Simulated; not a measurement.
# C2H6OSi at 2 levels of theory: results, times and hardware

C2H6OSi (SMILES OCC=[SiH2]) has 10 atoms, and is taken here as neutral and with spin multiplicity 1. A geometry optimisation at the PBE0/def2-SVP level (90 basis functions) finished in 41 s, on 1 thread of an Arm Neoverse V1.

Neighbour distances at the start include: Si–C 1.76 Å, C–O 1.42 Å, C–C 1.50 Å, Si–H 1.46 Å. Geometry optimisations, computed with an electronic-structure code.
- r²SCAN-D4 (cc-pVDZ, 90 functions): 20 s on 2 threads of an Intel Xeon Platinum 8488C (Sapphire Rapids); energy −444.35378 hartree, dipole 1.53 D
- PBE0 (def2-SVP, 90 functions): 41 s on 1 thread of an Arm Neoverse V1; energy −443.95476 hartree, dipole 1.74 D

No ratio is drawn from the two times, since the runs differ in hardware and settings.

The PBE0/def2-SVP run was launched with `dft run input.yaml --threads 1 --pin off --max-ram 2048MiB --backend cpu --events-out ev --progress --plain --runs-dir out`.

Each time is the wall time of a single run on a host shared with other jobs, which makes it rough. The program was a development build of December 2026, and later builds may differ in speed. Unless noted, its times include a search for a lower state from other starts. Results belong to these settings; their convergence is not shown here.
